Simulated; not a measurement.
# What PBE and CCSD(T) cost for CH5GeO2

CH5GeO2 (SMILES C[O][GeH][OH]) has 9 atoms, and is taken here as neutral and with spin multiplicity 2. A run at the CCSD(T)/def2-TZVPP level (211 basis functions) needed 1.9 min, on 4 threads of an Intel Xeon 6975P-C (Granite Rapids).

Neighbour distances include: Ge–O 1.78 to 1.79 Å, C–O 1.41 Å, Ge–H 1.55 Å, O–H 0.96 Å. Single points, run with an electronic-structure code. Settings: unrestricted. Each run used 4 threads of an Intel Xeon 6975P-C (Granite Rapids).

| Method | Basis | Energy (hartree) | Correlation energy (hartree) | Dipole (D) | Wall time | Notes |
| --- | --- | --- | --- | --- | --- | --- |
| LDA | def2-TZVPP (211 functions) | −2264.02055 | – | – | 1.0 s |  |
| revPBE-D4 | def2-TZVPP (211 functions) | −2268.43975 | – | – | 1.8 s |  |
| B97M-V | def2-TZVPP (211 functions) | −2268.20717 | – | – | 6.0 s |  |
| r²SCAN-D4 | def2-TZVPP (211 functions) | −2268.53897 | – | 1.91 | 3.2 s | also forces |
| HSE06-D4 | def2-TZVPP (211 functions) | −2268.16533 | – | – | 2.7 s |  |
| PBE0-D4 | def2-TZVPP (211 functions) | −2268.17407 | – | – | 2.2 s |  |
| r²SCAN0-D4 | def2-TZVPP (211 functions) | −2268.49051 | – | – | 3.8 s |  |
| B2PLYP | def2-TZVPP (211 functions) | −2268.14065 | – | – | 3.4 s | 12 frozen orbitals |
| MP2 | def2-QZVPP (410 functions) | −2267.21351 | −1.20291 | – | 14 s | 12 frozen orbitals |
| RPA@PBE | def2-TZVPP (211 functions) | −2267.29385 | −1.40825 | – | 3.8 s | 12 frozen orbitals |
| CCSD(T) | def2-TZVPP (211 functions) | −2266.90129 | −0.94255 | – | 1.9 min | 12 frozen orbitals |

No ratio to LDA/def2-TZVPP is drawn for the higher levels, because of different settings or searches for a lower state.

Another geometry was used too. Neighbour distances include: Ge–O 1.77 to 1.79 Å, C–O 1.41 Å, Ge–H 1.56 Å, O–H 0.96 Å. Single points, run with an electronic-structure code. Settings: unrestricted.

| Method | Basis | Energy (hartree) | Correlation energy (hartree) | Dipole (D) | Wall time | Hardware | Notes |
| --- | --- | --- | --- | --- | --- | --- | --- |
| PBE-D4 | def2-TZVPP (211 functions) | −2268.11888 | – | 1.53 | 6.0 s | 2 threads, AMD EPYC 7R13 (Zen 3) | also forces |
| MP2 | def2-QZVPP (410 functions) | −2267.21339 | −1.20268 | – | 11 s | 1 × NVIDIA H100 + 2 threads, AMD EPYC 7R13 (Zen 3) | 12 frozen orbitals |
| CCSD(T) | def2-TZVPP (211 functions) | −2266.90113 | −0.94232 | – | 10 s | 1 × NVIDIA H100 + 2 threads, AMD EPYC 7R13 (Zen 3) | 12 frozen orbitals |

No ratio to PBE-D4/def2-TZVPP is drawn for MP2/def2-QZVPP or CCSD(T)/def2-TZVPP, since the runs differ in hardware and settings. A busy host probably lengthened the runs of MP2/def2-QZVPP and CCSD(T)/def2-TZVPP.

Neighbour distances at the start include: Ge–O 1.76 to 1.83 Å, C–O 1.40 Å, Ge–H 1.67 Å, O–H 0.96 Å. Geometry optimisation, run with an electronic-structure code. Settings: def2-TZVP (171 functions); unrestricted. PBE0-D4 took 33 s on one NVIDIA H100 GPU and 2 threads of an AMD EPYC 7R13 (Zen 3). Result: energy −2268.17098 hartree, dipole 1.73 D.

The CCSD(T)/def2-TZVPP (CPU) run was launched with `dft run in.yaml --threads 4 --pin off --events-out ev --progress --plain --max-ram 10444MiB`.

Each time is the wall time of a single run on a shared host, where other jobs can slow it. Other jobs may have used the GPU too. The program was a development build of December 2026, and later builds may differ in speed. Unless noted, its times include a search for a lower state from other starts. Results belong to these settings; their convergence is not shown here.
